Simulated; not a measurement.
# The cost of calculations on Hf18AlC3H11O37

The system is a slab of composition Hf18AlC3H11O37. A run at the HSE06-D3(BJ) level (70 atoms, 1×1×1 k mesh) needed 34 s, on one NVIDIA H100 GPU and 4 threads of an AMD EPYC 7R13 (Zen 3). Every run below took under a minute.

Cell: 70 atoms, edges of 10.776, 10.776 and 19.899 Å, angles of 90°, 90° and 60°. Single points, computed with an electronic-structure code. Settings: a 1×1×1 k mesh; no spin polarisation. Each run used one NVIDIA H100 GPU and 4 threads of an AMD EPYC 7R13 (Zen 3).
- PBE-D3(BJ) (plane waves to 420 eV with PAW; also forces): 9.8 s; gap 3.53 eV, largest force 1.215 eV/Å
- r²SCAN+rVV10 (plane waves to 500 eV with PAW; also forces): 28 s; gap 3.90 eV, largest force 1.383 eV/Å
- HSE06-D3(BJ) (plane waves to 420 eV with PAW): 34 s; gap 4.98 eV

No ratio to PBE-D3(BJ) is drawn for r²SCAN+rVV10 or HSE06-D3(BJ), since the runs differ in settings. The gap is 1.45 eV wider with HSE06-D3(BJ) than with PBE-D3(BJ). The forces show that the atoms are well away from equilibrium.

Each time is the wall time of a single run on a shared host, where other jobs can slow it. Other jobs may have used the GPU too. The program was a development build of December 2026, and later builds may differ in speed. Gaps lie between the cell's highest filled and lowest empty level on the k mesh. The results hold for the settings shown, and need not be converged.
